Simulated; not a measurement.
# MgB107N108: results and run times by method

The system is a supercell of composition MgB107N108. A run at the HSE06 level (216 atoms, 1×1×1 shifted k mesh) needed 5.0 min, on one NVIDIA GB300 GPU and 8 threads of an Arm Neoverse V2. Every run below took under ten minutes.

Cell: 216 atoms, edges of 10.817 Å, angles of 90°, 5.86 Å³ per atom. Single point with forces, populations and analysis of states, run with an electronic-structure code. Settings: plane waves to 420 eV with PAW; a 1×1×1 shifted k mesh; spin-polarised; symmetry off. HSE06 took 5.0 min on one NVIDIA GB300 GPU and 8 threads of an Arm Neoverse V2. Result: gap 0.25 eV, largest force 0.135 eV/Å, net moment 1.00 μB.

Starting cell: 216 atoms, edges of 10.817 Å, angles of 90°, 5.86 Å³ per atom. Its atoms' positions may differ from those above. Relaxation of the atoms, computed with an electronic-structure code. Further output: populations. Settings: plane waves to 420 eV with PAW; a 1×1×1 shifted k mesh; spin-polarised; symmetry off. PBEsol took 31 s on one NVIDIA GB300 GPU and 8 threads of an Arm Neoverse V2. Result: no gap, net moment 1.00 μB.

The HSE06 run was launched with `dft run in.yaml --threads 8 --pin off --max-ram 118750MiB --runs-dir r --events-out ev --progress --plain --backend cuda --devices 0,`.

Each time is the wall time of a single run on a shared host, where other jobs can slow it. Other jobs may have used the GPU too. The program was a development build of December 2026, and later builds may differ in speed. With spin, its times can include a search for a lower state. Gaps lie between the cell's highest filled and lowest empty level on the k mesh. The 1×1×1 mesh is coarse, and a denser one would cost more. Results belong to these settings; their convergence is not shown here.
